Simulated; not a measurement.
# Timings for Hf31GaHO64: PBE and r²SCAN

The system is a supercell of composition Hf31GaHO64 with a charge of +1 per cell. A run at the r²SCAN level (97 atoms, 1×1×1 k mesh) finished in 8.9 s, on one NVIDIA H100 GPU and 4 threads of an AMD EPYC 7R13 (Zen 3). Every run below took under a minute.

Cell: 97 atoms, edges of 10.589, 11.438 and 10.203 Å, angles of 90°, 90° and 62.4°, 11.29 Å³ per atom. Single points with forces, computed with an electronic-structure code. Settings: spin-polarised; total moment held. Hardware for each run: one NVIDIA H100 GPU and 4 threads of an AMD EPYC 7R13 (Zen 3).

| Method | Basis | k mesh | Gap (eV) | Largest force (eV/Å) | Net moment (μB) | Wall time | Notes |
| --- | --- | --- | --- | --- | --- | --- | --- |
| PBE | PAW (an earlier set), 420 eV | 2×2×2 shifted | none | 0.057 | 1.00 | 37 s | started from an earlier run; also populations, field gradients and analysis of states |
| r²SCAN | PAW (an earlier set), 500 eV | 1×1×1 | 0.10 | 0.455 | 1.00 | 8.9 s |  |

No cost ratio is given, since the runs differ in settings.

Times are wall-clock times, each measured once on a host shared with other jobs, which makes it rough. Other jobs may have used the GPU too. The times of the program are those of a development build of December 2026. With spin, its times can include a search for a lower state. Gaps lie between the cell's highest filled and lowest empty level on the k mesh. The results hold for the settings shown, and need not be converged.
